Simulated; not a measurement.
# What HF and r²SCAN cost for In2H4O2F2

In2H4O2F2 has 10 atoms, and is taken here as neutral and with spin multiplicity 1. A run at the r²SCAN-D4/def2-SVP level (128 basis functions) took 3.0 s, on 2 threads of an Arm Neoverse V2.

Neighbour distances include: In–In 3.30 Å, In–F 2.13 to 2.48 Å, In–O 2.06 to 2.39 Å, In–H 1.63 Å. Single points, run with an electronic-structure code. Each one ran with 2 threads of an Arm Neoverse V2.

| Method | Basis | Energy (hartree) | HOMO–LUMO gap (eV) | Wall time | Notes |
| --- | --- | --- | --- | --- | --- |
| r²SCAN-D4 | def2-SVP (128 functions) | −732.67492 | 5.12 | 3.0 s | no search from other starts; core potential |
| HF | STO-3G (78 functions) | −11711.87447 | – | 1.3 s |  |

No ratio is drawn from the two times, since the runs differ in settings.

The r²SCAN-D4/def2-SVP run was launched with `dft run input.yaml --threads 2 --pin off --max-ram 6090MiB --events-out events.jsonl --progress --plain --runs-dir runs`.

Times are wall-clock times, each measured once on a shared host, where other jobs can slow it. The times of the program are those of a development build of December 2026. Unless noted, its times include a search for a lower state from other starts. Results belong to these settings; their convergence is not shown here.
